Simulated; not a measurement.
Timings for In3P3: PBE, RPA@PBE and more

In3P3 has 6 atoms, and is taken here with a charge of −1 and with spin multiplicity 2. A run at the RPA@PBE/def2-TZVPD level (297 basis functions) needed 34 s, on 4 threads of an Arm Neoverse V1, building on an earlier run.

Neighbour distances: In–In 3.18 Å, In–P 2.77 to 3.03 Å, P–P 2.22 to 2.25 Å. Single points, computed with an electronic-structure code. Settings: def2-TZVPD (297 functions); unrestricted; no search from other starts; core potential; started from an earlier run. Each run used 4 threads of an Arm Neoverse V1.

Method     Energy (hartree)  Correlation energy (hartree)  Wall time  Notes
PBE-D4     −1594.29605       –                             13 s
B97M-V     −1594.46522       –                             50 s
r²SCAN-D4  −1594.86480       –                             30 s
B3LYP-D4   −1594.98713       –                             25 s
PBE0-D4    −1594.35431       –                             29 s       also forces
PBE-QIDH   −1593.45910       –                             37 s       27 frozen orbitals
MP2        −1591.34928       −1.31732                      29 s       27 frozen orbitals
RPA@PBE    −1591.81639       −1.88144                      34 s       27 frozen orbitals

No ratio to PBE-D4 is drawn for the higher levels, because of different settings or a start from an earlier run. The highest filled level lies above zero in at least one run, where the extra charge is then held only by the finite basis.

The RPA@PBE run was launched with:
    dft run in.yaml --threads 4 --pin off --events-out ev --progress --plain --max-ram 4787MiB

Each time is the wall time of a single run on a host shared with other jobs, which makes it rough. The times of the program are those of a development build of December 2026. The results hold for the settings shown, and need not be converged.
